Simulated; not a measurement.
# How long does MP2 take for Mg4Te3?

Mg4Te3 has 7 atoms, and is taken here with a charge of +1 and with spin multiplicity 2. A run at the MP2/def2-TZVP level (278 basis functions) needed 39 s, on 4 threads of an Arm Neoverse V1, building on an earlier run.

Neighbour distances: Mg–Te 2.61 to 3.04 Å, Mg–Mg 2.99 to 3.23 Å. Single points, computed with an electronic-structure code. Settings: def2-TZVP (278 functions); unrestricted; no search from other starts; core potential; started from an earlier run. Each one ran with 4 threads of an Arm Neoverse V1.
- LDA: 7.0 s; energy −1599.50547 hartree
- BLYP-D4: 14 s; energy −1604.31428 hartree
- r²SCAN-D4: 32 s; energy −1604.64320 hartree
- PBE0-D4: 29 s; energy −1604.05373 hartree
- MP2 (16 frozen orbitals): 39 s; energy −1601.63090 hartree, correlation energy −2.10413 hartree

No ratio to LDA is drawn for r²SCAN-D4, PBE0-D4 or MP2, because of a start from an earlier run. ⟨S²⟩ of the unrestricted determinant reaches 0.93, against 0.75 for a pure spin state.

The MP2 run was launched with `dft run in.yaml --threads 4 --pin off --events-out ev --progress --plain --max-ram 4787MiB`.

Each time is the wall time of a single run on a host shared with other jobs, which makes it rough. The times of the program are those of a development build of December 2026. The results hold for the settings shown, and need not be converged.
